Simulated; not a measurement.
# Ga48N49: results and run times by method

The system is a supercell of composition Ga48N49 with a charge of −3 per cell. A run at the HSE06 level (97 atoms, 1×1×1 shifted k mesh) took 37 s, on one NVIDIA GB200 GPU and 8 threads of an Arm Neoverse V2.

Cell: 97 atoms, edges of 9.548, 11.025 and 10.371 Å, angles of 90°, 11.26 Å³ per atom. Single point with forces, populations and analysis of states, computed with an electronic-structure code. Settings: plane waves to 420 eV with PAW; a 1×1×1 shifted k mesh; no spin polarisation; symmetry off. HSE06 took 37 s on one NVIDIA GB200 GPU and 8 threads of an Arm Neoverse V2. Result: gap 1.26 eV, largest force 0.187 eV/Å.

At one k point in this cell, the results of HSE06 may be off.

Starting cell: 97 atoms, edges of 9.548, 11.025 and 10.371 Å, angles of 90°, 11.26 Å³ per atom. Its atoms' positions may differ from those above. Relaxation of the atoms, computed with an electronic-structure code. Further output: populations. Settings: plane waves to 420 eV with PAW; a 1×1×1 shifted k mesh; no spin polarisation; symmetry off. PBEsol took 7.0 s on one NVIDIA GB200 GPU and 8 threads of an Arm Neoverse V2. Result: gap 1.34 eV.

The HSE06 run was launched with `dft run in.yaml --threads 8 --pin off --max-ram 118750MiB --runs-dir r --events-out ev --progress --plain --backend cuda --devices 0, --max-vram 170GiB`.

Times are wall-clock times, each measured once on a host shared with other jobs, which makes it rough. Other jobs may have used the GPU too. The times of the program are those of a development build of December 2026. Gaps lie between the cell's highest filled and lowest empty level on the k mesh. The results hold for the settings shown, and need not be converged.
